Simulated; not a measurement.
# The cost of calculations on C5H8

C5H8 has 13 atoms, and is taken here with a charge of −1 and with spin multiplicity 2. A run at the MP2/def2-TZVPD level (257 basis functions) finished in 2.3 min, on 4 threads of an Arm Neoverse V1. Every run below took under five minutes.

Neighbour distances: C–C 1.30 to 1.54 Å, C–H 1.04 to 1.15 Å. The geometry need not be a minimum. Single point with forces, computed with an electronic-structure code. Settings: pcseg-2 (262 functions); unrestricted. RPBE-D3(BJ)-ATM took 22 s on 4 threads of an Arm Neoverse V1. Result: energy −195.35029 hartree.

Another geometry was used too. Neighbour distances: C–C 1.63 to 1.88 Å. No bond of normal length joins its 9 pieces, which come within 1.36 Å. The geometry need not be a minimum. Single point, run with an electronic-structure code. Settings: def2-TZVPD (257 functions); unrestricted. MP2 (5 frozen orbitals) took 2.3 min on 4 threads of an Arm Neoverse V1. Result: energy −194.25782 hartree, correlation energy −0.79024 hartree.

⟨S²⟩ of the unrestricted determinant reaches 2.34, against 0.75 for a pure spin state.

The MP2/def2-TZVPD run was launched with `dft run in.yaml --threads 4 --pin off --events-out ev --progress --plain --max-ram 10444MiB`.

Each time is the wall time of a single run on a shared host, where other jobs can slow it. The program was a development build of December 2026, and later builds may differ in speed. Unless noted, its times include a search for a lower state from other starts. The results hold for the settings shown, and need not be converged.
